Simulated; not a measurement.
# What PBE and CCSD(T) cost for C2H7NOS

C2H7NOS (SMILES CNC(O)S) has 12 atoms, and is taken here as neutral and with spin multiplicity 1. A run at the CCSD(T)/def2-TZVPP level (264 basis functions) needed 2.5 min, on 4 threads of an Arm Neoverse V2.

Neighbour distances include: C–S 1.84 Å, C–O 1.39 Å, C–N 1.43 to 1.45 Å, S–H 1.34 Å. Single points, computed with an electronic-structure code. Each one ran with 4 threads of an Arm Neoverse V2.

| Method | Basis | Energy (hartree) | Correlation energy (hartree) | HOMO–LUMO gap (eV) | Dipole (D) | Wall time | Notes |
| --- | --- | --- | --- | --- | --- | --- | --- |
| PBE-D4 | def2-TZVPP (264 functions) | −608.26179 | – | 4.82 | 2.56 | 2.1 s | also forces |
| r²SCAN-D4 | def2-TZVPP (264 functions) | −608.53516 | – | 5.44 | 2.65 | 3.9 s | also forces |
| PBE0-D4 | def2-TZVPP (264 functions) | −608.30710 | – | 7.10 | – | 2.4 s |  |
| ωB97M-V | def2-TZVPP (264 functions) | −608.56776 | – | 11.15 | 2.61 | 9.0 s | also forces |
| ωB97X-V | def2-TZVPP (264 functions) | −608.55301 | – | 11.59 | – | 6.5 s |  |
| B2PLYP | def2-TZVPP (264 functions) | −608.38189 | – | – | – | 4.8 s | 9 frozen orbitals |
| MP2 | def2-QZVPP (508 functions) | −607.80691 | −1.05252 | – | – | 19 s | 9 frozen orbitals |
| CCSD(T) | def2-TZVPP (264 functions) | −607.79846 | −1.06548 | – | – | 2.5 min | 9 frozen orbitals |

With matching settings and hardware, r²SCAN-D4/def2-TZVPP took about 1.9 times as long as PBE-D4/def2-TZVPP, and ωB97M-V/def2-TZVPP about 4.3 times. No ratio to PBE-D4/def2-TZVPP is drawn for the other higher levels, since the runs differ in settings.

The CCSD(T)/def2-TZVPP run was launched with `dft run in.yaml --threads 4 --pin off --events-out ev --progress --plain --max-ram 10444MiB`.

Times are wall-clock times, each measured once on a host shared with other jobs, which makes it rough. The program was a development build of December 2026, and later builds may differ in speed. Unless noted, its times include a search for a lower state from other starts. The results hold for the settings shown, and need not be converged.
